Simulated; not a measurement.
GaBr4 at 2 levels of theory: results, times and hardware

GaBr4 (SMILES [Br][Ga-]([Br])([Br])[Br]) has 5 atoms, and is taken here with a charge of −1 and with spin multiplicity 1. A geometry optimisation at the PBE0-D4/def2-SVPD level (202 basis functions) finished in 2.5 min, on 1 thread of an Intel Xeon Platinum 8259CL (Cascade Lake).

Neighbour distances at the start: Ga–Br 2.38 Å. Geometry optimisations, run with an electronic-structure code. Settings: def2-SVPD (202 functions). Hardware for each run: 1 thread of an Intel Xeon Platinum 8259CL (Cascade Lake).

Method   Energy (hartree)  Wall time
HF       −12211.77177      2.3 min
PBE0-D4  −12218.92022      2.5 min

No cost ratio is given, because of possibly different numbers of steps.

The PBE0-D4 run was launched with:
    dft run input.yaml --threads 1 --pin off --max-ram 2560MiB --backend cpu --events-out ev --progress --plain --runs-dir out

Times are wall-clock times, each measured once on a shared host, where other jobs can slow it. The program was a development build of December 2026, and later builds may differ in speed. Unless noted, its times include a search for a lower state from other starts. Results belong to these settings; their convergence is not shown here.
